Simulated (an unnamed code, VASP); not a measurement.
# PdCdI4: results and run times by method

The system is a crystal of composition PdCdI4. A relaxation of cell and atoms at the r²SCAN+rVV10 level (6 atoms, 4×4×4 k mesh) needed 75 min in VASP, with 1 MPI rank on an Intel Xeon.

Starting cell: 6 atoms, space group P4/mmm, edges of 5.342, 5.342 and 8.851 Å, angles of 90°, 42.10 Å³ per atom. Relaxation of cell and atoms, run with VASP 6.6.1. Settings: plane waves to 550 eV with PAW (Cd, I, Pd); a 4×4×4 k mesh; no spin polarisation. r²SCAN+rVV10 took 75 min with 1 MPI rank on an Intel Xeon. Result: relaxed volume 42.14 Å³/atom, no gap.

The time of r²SCAN+rVV10 includes a first relaxation with PBE, which took 16 min.

Starting cell: 6 atoms, space group P1, edges of 5.294, 5.401 and 8.855 Å, angles of 89.3°, 92.7° and 90.6°, 42.15 Å³ per atom. Relaxation of cell and atoms, run with the unnamed code. Settings: plane waves to 420 eV with PAW; a 4×4×2 k mesh; no spin polarisation; PBEsol. Result: relaxed volume 33.22 Å³/atom, no gap.

Each step of the r²SCAN+rVV10 run was launched with `mpirun -np 1 vasp_std > vasp.out`.

Each time is the wall time of a single run on a host shared with other jobs, which makes it rough. The unnamed code was a development build of December 2026. The results hold for the settings shown, and need not be converged.
